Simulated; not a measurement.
# What PBE and CCSD(T) cost for MnCl4

MnCl4 has 5 atoms, and is taken here with a charge of −1 and with spin multiplicity 5, which need not be its ground state. A run at the CCSD(T)/def2-SVPD level (142 basis functions) finished in 1.8 min, on 4 threads of an Arm Neoverse V1, building on an earlier run. Every run below took under five minutes.

Neighbour distances: Mn–Cl 2.25 Å. Single points, run with an electronic-structure code. Settings: unrestricted; no search from other starts; started from an earlier run. Each one ran with 4 threads of an Arm Neoverse V1.

| Method | Basis | Energy (hartree) | Correlation energy (hartree) | Wall time | Notes |
| --- | --- | --- | --- | --- | --- |
| PBE-D4 | def2-TZVPD (232 functions) | −2991.21759 | – | 6.5 s |  |
| revPBE-D4 | def2-TZVPD (232 functions) | −2991.76748 | – | 5.5 s |  |
| r²SCAN-D4 | def2-TZVPD (232 functions) | −2992.06235 | – | 16 s |  |
| HF | def2-TZVPD (232 functions) | −2988.13277 | – | 25 s | also forces |
| CAM-B3LYP-D4 | def2-TZVPD (232 functions) | −2992.30146 | – | 20 s |  |
| LC-ωPBE | def2-TZVPD (232 functions) | −2991.47423 | – | 13 s |  |
| ωB97M-V | def2-TZVPD (232 functions) | −2992.01483 | – | 33 s |  |
| MP2 | def2-TZVPD (232 functions) | −2989.30691 | −1.17413 | 11 s | 25 frozen orbitals |
| RPA@PBE | def2-TZVPD (232 functions) | −2989.90826 | −1.93784 | 11 s | 25 frozen orbitals |
| CCSD(T) | def2-SVPD (142 functions) | −2988.35584 | −0.97151 | 1.8 min | 25 frozen orbitals |

No ratio to PBE-D4/def2-TZVPD is drawn for the higher levels, because of different settings or a start from an earlier run. ⟨S²⟩ of the unrestricted determinant reaches 6.29, against 6.00 for a pure spin state.

The CCSD(T)/def2-SVPD run was launched with `dft run in.yaml --threads 4 --pin off --events-out ev --progress --plain --max-ram 8704MiB`.

Times are wall-clock times, each measured once on a host shared with other jobs, which makes it rough. The times of the program are those of a development build of December 2026. The results hold for the settings shown, and need not be converged.
